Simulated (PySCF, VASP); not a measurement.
# Timings for CH2BrF: G₀W₀@PBE0 and more

The system is CH2BrF in a periodic box. A run at the G₀W₀@PBE0 level (5 atoms, 1×1×1 k mesh) needed 19 s in PySCF, on 2 threads of an Intel Xeon at 2.7 GHz, building on an earlier run.

Cell: 5 atoms, edges of 12.000, 11.000 and 11.000 Å, angles of 90°. Single points, run with PySCF 2.14.0. Settings: Gaussian basis 6-31g* (all-electron); a 1×1×1 k mesh; no spin polarisation; integrals read from an earlier run. Hardware for each run: 2 threads of an Intel Xeon at 2.7 GHz.

| Method | Gap (eV) | Correlation energy (eV/atom) | Wall time | Notes |
| --- | --- | --- | --- | --- |
| RPA@PBE | – | −4.339 | 27 s | 11 frozen bands; time includes a second solve with a finite-size correction |
| G₀W₀@PBE0 | 12.93 | – | 19 s | 11 frozen bands |

No cost ratio is given, because of a start from an earlier run. The 12.93 eV of G₀W₀@PBE0 is a quasiparticle gap; its starting point has 8.22 eV.

The cell is the same as above. Single points with forces, run with VASP 6.6.1. Settings: a 1×1×1 k mesh; no spin polarisation.

| Method | Basis | Gap (eV) | Largest force (eV/Å) | Hardware | Notes |
| --- | --- | --- | --- | --- | --- |
| AM05 | PAW (Br, C, F, H), 520 eV | – | 0.698 | 1 MPI rank, Intel Xeon 6975P-C (Granite Rapids) |  |
| HSE06-D4 | PAW (Br, C_s, F_s, H_s), 400 eV | 7.05 | 1.430 | 1 MPI rank, AMD EPYC 7R43 (Zen 3) | PRECFOCK = Fast; also stress and fields on a grid |

The forces show that the atoms are well away from equilibrium. HSE06-D4 includes a first step with PBE.

The G₀W₀@PBE0 run was launched with `OMP_NUM_THREADS=2 python -u run.py > log`.

Each time is the wall time of a single run on a host shared with other jobs, which makes it rough. Gaps lie between the cell's highest filled and lowest empty level on the k mesh. The results hold for the settings shown, and need not be converged.
